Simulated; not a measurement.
# How long does r²SCAN take for SiNHOBrCl?

SiNHOBrCl (SMILES [O-][NH+]=[Si](Cl)Br) has 6 atoms, and is taken here as neutral and with spin multiplicity 1. A run at the r²SCAN-D4/def2-SVP level (101 basis functions) took 7.8 s, on 1 thread of an AMD EPYC (Zen 3). Every run below took under ten seconds.

Neighbour distances include: Si–Br 2.18 Å, Si–Cl 2.00 Å, Si–N 1.71 Å, N–O 1.28 Å. Single points, run with an electronic-structure code. Each one ran with 1 thread of an AMD EPYC (Zen 3).
- r²SCAN-D4 (def2-SVP, 101 functions; no search from other starts): 7.8 s; energy −3453.64397 hartree, HOMO–LUMO gap 1.64 eV
- HF (STO-3G, 47 functions): 1.6 s; energy −3412.95602 hartree

No ratio is drawn from the two times, since the runs differ in settings.

The r²SCAN-D4/def2-SVP run was launched with `dft run input.yaml --threads 1 --pin off --max-ram 2610MiB --events-out events.jsonl --progress --plain --runs-dir runs`.

Times are wall-clock times, each measured once on a host shared with other jobs, which makes it rough. The program was a development build of December 2026, and later builds may differ in speed. Unless noted, its times include a search for a lower state from other starts. Results belong to these settings; their convergence is not shown here.
